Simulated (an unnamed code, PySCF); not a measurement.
# How long does CCSD(T) take for C5H7O2P?

C5H7O2P (SMILES COc1ocpc1C) has 15 atoms, and is taken here as neutral and with spin multiplicity 1. A run at the CCSD(T)/def2-SVP level (151 basis functions) needed 62 s in the unnamed code, on 2 threads of an Intel Xeon at 2.7 GHz.

Neighbour distances: C–P 1.70 to 1.79 Å, C–O 1.33 to 1.41 Å, C–C 1.37 to 1.49 Å, C–H 1.09 to 1.10 Å. NMR calculations, computed with PySCF 2.14.0 (with in-house routines). Settings: pcSseg-1 (178 functions); density fitting. Each one ran with 1 thread of an Arm Neoverse V2.
- KT2: mean C shielding 86.6 ppm, mean H shielding 27.44 ppm, HOMO–LUMO gap 3.58 eV
- PBE0 (continuum solvent, methanol): mean C shielding 81.5 ppm, mean H shielding 27.38 ppm, HOMO–LUMO gap 5.34 eV

Another geometry was used too. Neighbour distances: C–P 1.71 to 1.80 Å, C–O 1.34 to 1.42 Å, C–C 1.37 to 1.50 Å, C–H 1.09 to 1.10 Å. Single points, run with the unnamed code. Hardware for each run: 2 threads of an Intel Xeon at 2.7 GHz.
- MP2 (def2-TZVPP, 357 functions; 12 frozen orbitals): 26 s; energy −685.40273 hartree, correlation energy −1.43168 hartree
- CCSD(T) (def2-SVP, 151 functions; 12 frozen orbitals): 62 s; energy −684.71197 hartree, correlation energy −1.25356 hartree

No cost ratio is given, since the runs differ in settings.

Another geometry was used too. Neighbour distances: C–P 1.70 to 1.78 Å, C–O 1.34 to 1.41 Å, C–C 1.36 to 1.49 Å, C–H 1.07 to 1.09 Å. Single point, run with the unnamed code. Settings: def2-SVP (151 functions); no search from other starts. r²SCAN-D4 took 2.5 s on 2 threads of an Intel Xeon at 2.7 GHz. Result: energy −685.93227 hartree.

The CCSD(T)/def2-SVP run was launched with `dft run input.yaml --threads 2 --pin off --max-ram 5220MiB --events-out events.jsonl --progress --plain --runs-dir runs`.

Times are wall-clock times, each measured once on a host shared with other jobs, which makes it rough. The times of the unnamed code are those of a development build of December 2026. Unless noted, its times include a search for a lower state from other starts. Results belong to these settings; their convergence is not shown here.
